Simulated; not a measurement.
# The cost of calculations on CH4SeSn

CH4SeSn (SMILES [CH2]1[Se][SnH2]1) has 7 atoms, and is taken here as neutral and with spin multiplicity 1. A run at the CCSD(T)/def2-TZVPP level (185 basis functions) needed 95 s, on 2 threads of an Arm Neoverse V2. Every run below took under five minutes.

Neighbour distances include: Sn–Se 2.50 Å, Sn–C 2.11 Å, C–Se 2.00 Å, Sn–H 1.69 Å. Single points, run with an electronic-structure code. Settings: core potential. Hardware for each run: 2 threads of an Arm Neoverse V2.

| Method | Basis | Energy (hartree) | Correlation energy (hartree) | HOMO–LUMO gap (eV) | Dipole (D) | Wall time | Notes |
| --- | --- | --- | --- | --- | --- | --- | --- |
| LDA | def2-TZVPP (185 functions) | −2652.21076 | – | 3.27 | – | 1.3 s |  |
| revPBE-D4 | def2-TZVPP (185 functions) | −2656.20704 | – | 3.40 | – | 2.2 s |  |
| B97M-V | def2-TZVPP (185 functions) | −2655.92049 | – | 3.87 | – | 11 s |  |
| r²SCAN-D4 | def2-TZVPP (185 functions) | −2656.40022 | – | 3.80 | 2.47 | 5.5 s | also forces |
| HSE06-D4 | def2-TZVPP (185 functions) | −2656.03046 | – | 4.46 | – | 3.4 s |  |
| PBE0-D4 | def2-TZVPP (185 functions) | −2656.03184 | – | 5.21 | – | 3.3 s |  |
| r²SCANh-D4 | def2-TZVPP (185 functions) | −2656.38385 | – | 4.48 | – | 5.5 s |  |
| B2PLYP | def2-TZVPP (185 functions) | −2655.72541 | – | – | – | 6.0 s | 14 frozen orbitals |
| MP2 | def2-QZVPP (348 functions) | −2654.72579 | −1.30228 | – | – | 17 s | 14 frozen orbitals |
| RPA@PBE | def2-TZVPP (185 functions) | −2654.49608 | −1.17244 | – | – | 5.5 s | 14 frozen orbitals |
| CCSD(T) | def2-TZVPP (185 functions) | −2654.19051 | −0.81797 | – | – | 95 s | 14 frozen orbitals |

On like hardware and at like settings, B2PLYP/def2-TZVPP took about 4.6 times as long as LDA/def2-TZVPP, RPA@PBE/def2-TZVPP about 4.2 times and CCSD(T)/def2-TZVPP about 73 times. No ratio to LDA/def2-TZVPP is drawn for r²SCAN-D4/def2-TZVPP or MP2/def2-QZVPP, since the runs differ in settings.

The CCSD(T)/def2-TZVPP run was launched with `dft run in.yaml --threads 2 --pin off --events-out ev --progress --plain --max-ram 4352MiB`.

Each time is the wall time of a single run on a shared host, where other jobs can slow it. The times of the program are those of a development build of December 2026. Unless noted, its times include a search for a lower state from other starts. The results hold for the settings shown, and need not be converged.
